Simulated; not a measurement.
# How long does r²SCAN take for InSi2H2SF?

InSi2H2SF has 7 atoms, and is taken here as neutral and with spin multiplicity 1. A run at the r²SCAN-D4/def2-SVP level (104 basis functions) needed 1.3 s, on 2 threads of an Intel Xeon 6975P-C (Granite Rapids). Every run below took under ten seconds.

Neighbour distances include: In–Si 2.85 to 3.03 Å, In–F 2.47 Å, Si–S 2.11 to 2.27 Å, Si–F 1.90 Å. Single points, run with an electronic-structure code. Each one ran with 2 threads of an Intel Xeon 6975P-C (Granite Rapids).
- r²SCAN-D4 (def2-SVP, 104 functions; no search from other starts; core potential): 1.3 s; energy −1267.97969 hartree, HOMO–LUMO gap 1.56 eV
- HF (STO-3G, 61 functions): 0.60 s; energy −6746.40782 hartree

No cost ratio is given, since the runs differ in settings.

The r²SCAN-D4/def2-SVP run was launched with `dft run input.yaml --threads 2 --pin off --max-ram 4350MiB --events-out events.jsonl --progress --plain --runs-dir runs`.

Times are wall-clock times, each measured once on a host shared with other jobs, which makes it rough. The times of the program are those of a development build of December 2026. Unless noted, its times include a search for a lower state from other starts. The results hold for the settings shown, and need not be converged.
